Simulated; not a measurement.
# What PBE and HSE06 cost for Si52O

The system is a supercell of composition Si52O with a charge of −2 per cell. A run at the HSE06 level (53 atoms, 1×1×1 shifted k mesh) finished in 38 s, on 8 threads of an Intel Xeon 6975P-C (Granite Rapids), building on an earlier run. Every run below took under a minute.

Cell: 53 atoms, edges of 11.603 Å, angles of 60°, 20.84 Å³ per atom. Single points with forces, run with an electronic-structure code. Settings: no spin polarisation. Hardware for each run: 8 threads of an Intel Xeon 6975P-C (Granite Rapids).

| Method | Basis | k mesh | Gap (eV) | Largest force (eV/Å) | Wall time | Notes |
| --- | --- | --- | --- | --- | --- | --- |
| PBE | PAW (an earlier set), 420 eV | 2×2×2 shifted | 0.04 | 0.019 | 6.9 s | started from an earlier run; also populations and analysis of states |
| r²SCAN | PAW (an earlier set), 500 eV | 2×2×2 shifted | 0.03 | 0.330 | 23 s |  |
| HSE06 | PAW (an earlier set), 420 eV | 1×1×1 shifted | 0.49 | 0.735 | 38 s | started from an earlier run; also populations and analysis of states |

No ratio to PBE is drawn for r²SCAN or HSE06, since the runs differ in settings. At one k point in this cell, the results of HSE06 may be off.

The HSE06 run was launched with `dft run input.yaml --threads 8 --pin off --max-ram 18841MiB --backend cpu --events-out ev --progress --plain --runs-dir out`.

Times are wall-clock times, each measured once on a host shared with other jobs, which makes it rough. The times of the program are those of a development build of December 2026. Gaps lie between the cell's highest filled and lowest empty level on the k mesh. The results hold for the settings shown, and need not be converged.
